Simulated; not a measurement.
# How long does CCSD(T) take for CH5OS?

CH5OS has 8 atoms, and is taken here with a charge of +1 and with spin multiplicity 1. A run at the CCSD(T)/def2-TZVPP level (174 basis functions) needed 34 s, on 2 threads of an Arm Neoverse V1.

Neighbour distances: C–S 1.66 Å, C–O 1.55 Å, S–H 1.34 to 1.40 Å, O–H 0.97 Å. Single points, run with an electronic-structure code. Settings: def2-TZVPP (174 functions). Each run used 2 threads of an Arm Neoverse V1.

| Method | Energy (hartree) | Correlation energy (hartree) | HOMO–LUMO gap (eV) | Wall time | Notes |
| --- | --- | --- | --- | --- | --- |
| PBE-D4 | −513.76313 | – | – | 1.6 s |  |
| r²SCAN-D4 | −513.96943 | – | – | 3.5 s |  |
| B3LYP-D4 | −514.08086 | – | – | 2.2 s |  |
| PBE0-D4 | −513.78829 | – | 4.67 | 2.1 s |  |
| ωB97M-V | −513.97105 | – | – | 7.5 s |  |
| CCSD(T) | −513.36163 | −0.67552 | – | 34 s | 7 frozen orbitals |

At the same numerical settings on the same kind of machine, r²SCAN-D4 took about 2.2 times as long as PBE-D4, ωB97M-V about 4.8 times and CCSD(T) about 22 times.

The CCSD(T) run was launched with `dft run in.yaml --threads 2 --pin off --events-out ev --progress --plain --max-ram 4352MiB`.

Times are wall-clock times, each measured once on a shared host, where other jobs can slow it. The times of the program are those of a development build of December 2026. Unless noted, its times include a search for a lower state from other starts. The results hold for the settings shown, and need not be converged.
